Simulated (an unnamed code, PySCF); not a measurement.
The cost of calculations on Na8F8

Na8F8 has 16 atoms, and is taken here as neutral and with spin multiplicity 1. An NMR calculation at the mPW1PW91/pcSseg-1 level (264 basis functions) needed 59 s in PySCF, on 1 thread of an Arm Neoverse N1.

Neighbour distances: Na–Na 2.83 to 3.59 Å, Na–F 1.81 to 1.98 Å. NMR calculation, run with PySCF 2.14.0 (with in-house routines). Settings: pcSseg-1 (264 functions); density fitting. mPW1PW91 took 59 s on 1 thread of an Arm Neoverse N1. Result: HOMO–LUMO gap 8.13 eV.

Neighbour distances at the start: Na–Na 2.83 to 3.58 Å, Na–F 1.81 to 1.98 Å. Geometry optimisation, computed with the unnamed code. Settings: def2-SVP (232 functions); no search from other starts; r²SCAN-D4 on 4 threads of an Arm Neoverse V2. Result: energy −2096.42041 hartree, HOMO–LUMO gap 5.91 eV.

The r²SCAN-D4/def2-SVP run was launched with:
    dft run in.yaml --threads 4 --pin off --events-out ev --progress --plain --max-ram 6963MiB

Each time is the wall time of a single run on a shared host, where other jobs can slow it. The unnamed code was a development build of December 2026. The results hold for the settings shown, and need not be converged.
